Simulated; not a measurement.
# What HF and r²SCAN cost for C2H4FZn

C2H4FZn has 8 atoms, and is taken here as neutral and with spin multiplicity 2. A run at the r²SCAN-D4/def2-SVP level (93 basis functions) finished in 2.8 s, on 2 threads of an Arm Neoverse V2. Every run below took under ten seconds.

Neighbour distances: Zn–F 1.83 Å, C–C 1.33 Å, C–H 1.08 Å. No bond of normal length joins C2H4 and ZnF, which come within 2.71 Å. Single points, run with an electronic-structure code. Settings: unrestricted. Each one ran with 2 threads of an Arm Neoverse V2.

| Method | Basis | Energy (hartree) | Wall time | Notes |
| --- | --- | --- | --- | --- |
| r²SCAN-D4 | def2-SVP (93 functions) | −1957.30832 | 2.8 s | no search from other starts |
| HF | STO-3G (37 functions) | −1932.56180 | 3.3 s |  |

No ratio is drawn from the two times, since the runs differ in settings. ⟨S²⟩ of the unrestricted determinant reaches 1.99, against 0.75 for a pure spin state.

The r²SCAN-D4/def2-SVP run was launched with `dft run input.yaml --threads 2 --pin off --max-ram 4350MiB --events-out events.jsonl --progress --plain --runs-dir runs`.

Times are wall-clock times, each measured once on a host shared with other jobs, which makes it rough. The program was a development build of December 2026, and later builds may differ in speed. Unless noted, its times include a search for a lower state from other starts. The results hold for the settings shown, and need not be converged.
